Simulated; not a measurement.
# AsS2 at 10 levels of theory: results, times and hardware

AsS2 has 3 atoms, and is taken here with a charge of +1 and with spin multiplicity 3, which need not be its ground state. A run at the CCSD(T)/def2-TZVPP level (132 basis functions) finished in 8.5 s, on 4 threads of an Arm Neoverse V1, building on an earlier run. Every run below took under ten seconds.

Neighbour distances: As–S 2.26 Å, S–S 1.99 Å. Single points, computed with an electronic-structure code. Settings: unrestricted; no search from other starts; started from an earlier run. Hardware for each run: 4 threads of an Arm Neoverse V1.

| Method | Basis | Energy (hartree) | Correlation energy (hartree) | Wall time | Notes |
| --- | --- | --- | --- | --- | --- |
| BLYP-D4 | def2-TZVP (122 functions) | −3032.05686 | – | 1.4 s |  |
| PBE-D4 | def2-TZVP (122 functions) | −3031.32748 | – | 1.2 s |  |
| B97M-V | def2-TZVP (122 functions) | −3031.36478 | – | 4.6 s |  |
| r²SCAN-D4 | def2-TZVP (122 functions) | −3031.92614 | – | 3.3 s |  |
| B3LYP-D4 | def2-TZVP (122 functions) | −3032.06213 | – | 2.0 s |  |
| BHLYP-D4 | def2-TZVP (122 functions) | −3031.96791 | – | 2.3 s |  |
| r²SCANh-D4 | def2-TZVP (122 functions) | −3031.91480 | – | 4.0 s |  |
| MP2 | def2-TZVP (122 functions) | −3029.55939 | −0.54251 | 1.2 s | 19 frozen orbitals |
| RPA@PBE | def2-TZVP (122 functions) | −3029.84112 | −0.87403 | 1.8 s | 19 frozen orbitals |
| CCSD(T) | def2-TZVPP (132 functions) | −3029.62008 | −0.60307 | 8.5 s | 19 frozen orbitals |

No ratio to PBE-D4/def2-TZVP is drawn for the higher levels, because of different settings or a start from an earlier run.

The CCSD(T)/def2-TZVPP run was launched with `dft run in.yaml --threads 4 --pin off --events-out ev --progress --plain --max-ram 3916MiB`.

Times are wall-clock times, each measured once on a shared host, where other jobs can slow it. The times of the program are those of a development build of December 2026. Results belong to these settings; their convergence is not shown here.
